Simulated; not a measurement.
# MgBH3Se at 2 levels of theory: results, times and hardware

MgBH3Se (SMILES B[Se][MgH]) has 6 atoms, and is taken here as neutral and with spin multiplicity 1. A geometry optimisation at the PBE0-D4/def2-TZVP level (129 basis functions) needed 25 s, on 2 threads of an Arm Neoverse V2. Every run below took under a minute.

Neighbour distances at the start: Mg–Se 2.40 Å, B–Se 1.86 Å, Mg–H 1.59 Å, B–H 1.17 to 1.20 Å. Geometry optimisations, run with an electronic-structure code.

| Method | Basis | Energy (hartree) | Dipole (D) | Wall time | Hardware |
| --- | --- | --- | --- | --- | --- |
| B3LYP-D4 | def2-SVP (79 functions) | −2628.00403 | 0.44 | 28 s | 1 thread, AMD EPYC 7R43 (Zen 3) |
| PBE0-D4 | def2-TZVP (129 functions) | −2627.90155 | 0.35 | 25 s | 2 threads, Arm Neoverse V2 |

No cost ratio is given, since the runs differ in hardware and settings.

The PBE0-D4/def2-TZVP run was launched with `dft run in.yaml --threads 2 --pin off --events-out ev --progress --plain --max-ram 4352MiB`.

Each time is the wall time of a single run on a shared host, where other jobs can slow it. The times of the program are those of a development build of December 2026. Unless noted, its times include a search for a lower state from other starts. The results hold for the settings shown, and need not be converged.
